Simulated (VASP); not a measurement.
# BTe at 2 levels of theory: results, times and hardware

The system is a periodic cell of composition BTe. A run at the r²SCAN level (2 atoms, 11×11×11 k mesh) took 2.6 min in VASP, with 1 MPI rank on an AMD EPYC (Zen 3). Every run below took under five minutes.

Starting cell: 2 atoms, edges of 3.670 Å, angles of 59.6°, 17.32 Å³ per atom. Relaxation of cell and atoms, computed with VASP 6.6.1. Settings: plane waves to 500 eV with PAW (B, Te); a 6×6×6 k mesh; no spin polarisation. PBE took 27 s with 1 MPI rank on an AMD EPYC (Zen 4). Result: relaxed volume 16.42 Å³/atom, no gap.

Another cell: 2 atoms, space group Fm-3m, edges of 3.877 Å, angles of 60°, 20.61 Å³ per atom. Single point, run with VASP 6.6.1. Settings: plane waves to 550 eV with PAW (B, Te); an 11×11×11 k mesh; no spin polarisation. r²SCAN took 2.6 min with 1 MPI rank on an AMD EPYC (Zen 3). Result: no gap, pressure −12.4 GPa.

The time of r²SCAN includes a first step with PBE, which took 26 s.

Each step of the r²SCAN run was launched with `mpirun -np 1 vasp_std > vasp.out`.

Each time is the wall time of a single run on a host shared with other jobs, which makes it rough. The results hold for the settings shown, and need not be converged.
